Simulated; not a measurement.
# How long does CCSD(T) take for C2H10InP?

C2H10InP (SMILES [CH3][InH-]([CH3])[PH3+]) has 14 atoms, and is taken here as neutral and with spin multiplicity 1. A run at the CCSD(T)/def2-TZVPP level (294 basis functions) took 11 min, on 4 threads of an Arm Neoverse N1.

Neighbour distances include: In–P 2.84 Å, In–C 2.17 Å, In–H 1.74 Å, P–H 1.41 Å. Single points, computed with an electronic-structure code. Settings: core potential. Hardware for each run: 4 threads of an Arm Neoverse N1.

| Method | Basis | Energy (hartree) | Correlation energy (hartree) | HOMO–LUMO gap (eV) | Dipole (D) | Wall time | Notes |
| --- | --- | --- | --- | --- | --- | --- | --- |
| LDA | def2-TZVPP (294 functions) | −611.32400 | – | 4.71 | – | 2.7 s |  |
| revPBE-D4 | def2-TZVPP (294 functions) | −613.71180 | – | 4.67 | – | 4.4 s |  |
| B97M-V | def2-TZVPP (294 functions) | −613.64463 | – | 4.98 | – | 19 s |  |
| r²SCAN-D4 | def2-TZVPP (294 functions) | −613.71880 | – | 5.13 | 3.23 | 10 s | also forces |
| HSE06-D4 | def2-TZVPP (294 functions) | −613.48315 | – | 5.87 | – | 8.0 s |  |
| PBE0-D4 | def2-TZVPP (294 functions) | −613.49828 | – | 6.63 | – | 7.0 s |  |
| ωB97X-V | def2-TZVPP (294 functions) | −613.63169 | – | 10.64 | – | 19 s |  |
| B2PLYP | def2-TZVPP (294 functions) | −613.30065 | – | – | – | 14 s | 11 frozen orbitals |
| MP2 | def2-TZVPD (263 functions) | −612.10443 | −0.59393 | – | – | 22 s | 16 frozen orbitals; also forces |
| RPA@PBE | def2-TZVPP (294 functions) | −612.86585 | −1.41075 | – | – | 16 s | 11 frozen orbitals |
| CCSD(T) | def2-TZVPP (294 functions) | −612.44205 | −0.92916 | – | – | 11 min | 11 frozen orbitals |

On like hardware and at like settings, B2PLYP/def2-TZVPP took about 5.1 times as long as LDA/def2-TZVPP, RPA@PBE/def2-TZVPP about 5.8 times and CCSD(T)/def2-TZVPP about 250 times. No ratio to LDA/def2-TZVPP is drawn for r²SCAN-D4/def2-TZVPP or MP2/def2-TZVPD, since the runs differ in settings.

The CCSD(T)/def2-TZVPP run was launched with `dft run in.yaml --threads 4 --pin off --events-out ev --progress --plain --max-ram 11315MiB`.

Times are wall-clock times, each measured once on a host shared with other jobs, which makes it rough. The times of the program are those of a development build of December 2026. Unless noted, its times include a search for a lower state from other starts. Results belong to these settings; their convergence is not shown here.
